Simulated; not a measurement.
# Timings for Si128C127: PBE, HSE06 and more

The system is a supercell of composition Si128C127 with a charge of +1 per cell. A run at the HSE06 level (255 atoms, 1×1×1 shifted k mesh) took 5.6 min, on one NVIDIA GB300 GPU and 32 threads of an Arm Neoverse V2. Every run below took under ten minutes.

Cell: 255 atoms, edges of 12.312, 10.663 and 20.152 Å, angles of 90°, 10.37 Å³ per atom. Single points with forces and populations, computed with an electronic-structure code. Settings: spin-polarised.
- PBE (plane waves to 420 eV with PAW; 1×1×1 shifted mesh; symmetry off; also analysis of states): 40 s on one NVIDIA H100 GPU and 4 threads of an AMD EPYC 7R13 (Zen 3); gap 0.49 eV, largest force 0.070 eV/Å, net moment 1.00 μB
- PBEsol (plane waves to 420 eV with PAW; 2×2×2 shifted mesh): 38 s on one NVIDIA H100 GPU and 4 threads of an AMD EPYC 7R13 (Zen 3); gap 0.40 eV, largest force 0.027 eV/Å, net moment 1.00 μB
- r²SCAN (plane waves to 500 eV with PAW; 1×1×1 shifted mesh; symmetry off; also analysis of states): 58 s on one NVIDIA H100 GPU and 4 threads of an AMD EPYC 7R13 (Zen 3); gap 0.87 eV, largest force 0.156 eV/Å, net moment 1.00 μB
- HSE06 (plane waves to 420 eV with PAW; 1×1×1 shifted mesh; symmetry off; also analysis of states): 5.6 min on one NVIDIA GB300 GPU and 32 threads of an Arm Neoverse V2; largest force 0.206 eV/Å

No ratio to PBE is drawn for r²SCAN or HSE06, since the runs differ in hardware or settings. At one k point in this cell, the results of HSE06 may be off.

The HSE06 run was launched with `dft run in.yaml --threads 32 --pin off --max-ram 171000MiB --runs-dir r --events-out ev --progress --plain --backend cuda --devices 0,`.

Times are wall-clock times, each measured once on a host shared with other jobs, which makes it rough. Other jobs may have used the GPU too. The program was a development build of December 2026, and later builds may differ in speed. With spin, its times can include a search for a lower state. Gaps lie between the cell's highest filled and lowest empty level on the k mesh. Results belong to these settings; their convergence is not shown here.
